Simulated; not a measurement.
What PBE and CCSD(T) cost for C4

C4 has 4 atoms, and is taken here with a charge of +1 and with spin multiplicity 4, which need not be its ground state. A run at the CCSD(T)/def2-TZVPP level (124 basis functions) took 5.5 s, on 4 threads of an Arm Neoverse V1, building on an earlier run. Every run below took under ten seconds.

Neighbour distances: C–C 1.38 to 1.52 Å. Single points, run with an electronic-structure code. Settings: unrestricted; no search from other starts. Each one ran with 4 threads of an Arm Neoverse V1.

Method        Basis                       Energy (hartree)  Correlation energy (hartree)  Wall time  Notes
PBE-D4        def2-TZVP (124 functions)   −151.53792        –                             0.90 s     started from an earlier run
B97M-V        def2-TZVP (124 functions)   −151.73808        –                             2.8 s      started from an earlier run
r²SCAN-D4     def2-TZVP (124 functions)   −151.64657        –                             1.9 s      started from an earlier run
HF            6-31G (36 functions)        −150.68039        –                             0.15 s
CAM-B3LYP-D4  def2-TZVP (124 functions)   −151.62495        –                             1.1 s      started from an earlier run
ωB97M-V       def2-TZVP (124 functions)   −151.66834        –                             2.6 s      started from an earlier run
ωB97X-V       def2-TZVP (124 functions)   −151.66611        –                             2.5 s      started from an earlier run
PBE-QIDH      def2-TZVP (124 functions)   −151.49715        –                             1.6 s      4 frozen orbitals; started from an earlier run
MP2           def2-TZVP (124 functions)   −151.32418        −0.46977                      0.65 s     4 frozen orbitals; started from an earlier run
RPA@PBE       def2-TZVP (124 functions)   −151.60638        −0.80090                      1.2 s      4 frozen orbitals; started from an earlier run
CCSD(T)       def2-TZVPP (124 functions)  −151.37844        −0.52403                      5.5 s      4 frozen orbitals; started from an earlier run

No ratio to PBE-D4/def2-TZVP is drawn for the higher levels, because of different settings or a start from an earlier run.

The CCSD(T)/def2-TZVPP run was launched with:
    dft run in.yaml --threads 4 --pin off --events-out ev --progress --plain --max-ram 3916MiB

Times are wall-clock times, each measured once on a host shared with other jobs, which makes it rough. The times of the program are those of a development build of December 2026. The results hold for the settings shown, and need not be converged.
